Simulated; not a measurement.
Timings for Cd6Te: PBE and r²SCAN

The system is a crystal of composition Cd6Te. A run at the r²SCAN level (7 atoms, 8×8×4 k mesh) took 65 s, on 1 thread of an Intel Xeon Platinum 8175M (Skylake).

Cell: 7 atoms, space group P4/mmm, edges of 4.501, 4.501 and 8.941 Å, angles of 90°, 25.88 Å³ per atom. Single points with forces and stress, run with an electronic-structure code. Settings: no spin polarisation. Each one ran with 1 thread of an Intel Xeon Platinum 8175M (Skylake).

Method  Basis        k mesh  Gap (eV)  Pressure (GPa)  Largest force (eV/Å)  Wall time
PBE     PAW, 420 eV  6×6×4   none      0.0             0.028                 22 s
r²SCAN  PAW, 500 eV  8×8×4   none      −1.7            0.116                 65 s

No cost ratio is given, since the runs differ in settings.

The r²SCAN run was launched with:
    dft run input.yaml --threads 1 --pin off --max-ram 2560MiB --backend cpu --events-out ev --progress --plain --runs-dir out

Times are wall-clock times, each measured once on a shared host, where other jobs can slow it. The program was a development build of December 2026, and later builds may differ in speed. Results belong to these settings; their convergence is not shown here.
